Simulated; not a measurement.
# The cost of calculations on Cd4O4

Cd4O4 has 8 atoms, and is taken here with a charge of −1 and with spin multiplicity 2. A run at the RPA@PBE/def2-SVPD level (228 basis functions) finished in 52 s, on 4 threads of an Arm Neoverse N1, building on an earlier run. Every run below took under five minutes.

Neighbour distances: Cd–Cd 3.35 to 3.52 Å, Cd–O 2.02 to 2.36 Å, O–O 1.38 to 1.42 Å. Single points, run with an electronic-structure code. Settings: unrestricted; no search from other starts; core potential; started from an earlier run. Each run used 4 threads of an Arm Neoverse N1.

| Method | Basis | Energy (hartree) | Correlation energy (hartree) | Wall time | Notes |
| --- | --- | --- | --- | --- | --- |
| LDA | def2-TZVPD (320 functions) | −968.81427 | – | 11 s |  |
| PBE-D4 | def2-TZVPD (320 functions) | −971.80846 | – | 25 s | also forces |
| r²SCAN-D4 | def2-TZVPD (320 functions) | −972.14508 | – | 51 s |  |
| HF | def2-TZVPD (320 functions) | −966.89147 | – | 62 s |  |
| PBE0-D4 | def2-TZVPD (320 functions) | −971.69528 | – | 51 s |  |
| B2PLYP | def2-TZVPD (320 functions) | −971.27714 | – | 96 s | 4 frozen orbitals |
| MP2 | def2-SVPD (228 functions) | −968.74781 | −2.35351 | 44 s | 4 frozen orbitals |
| RPA@PBE | def2-SVPD (228 functions) | −969.49524 | −3.29975 | 52 s | 4 frozen orbitals |

No ratio to PBE-D4/def2-TZVPD is drawn for the higher levels, since the runs differ in settings. ⟨S²⟩ of the unrestricted determinant reaches 0.91, against 0.75 for a pure spin state.

The RPA@PBE/def2-SVPD run was launched with `dft run in.yaml --threads 4 --pin off --events-out ev --progress --plain --max-ram 4787MiB`.

Each time is the wall time of a single run on a host shared with other jobs, which makes it rough. The times of the program are those of a development build of December 2026. The results hold for the settings shown, and need not be converged.
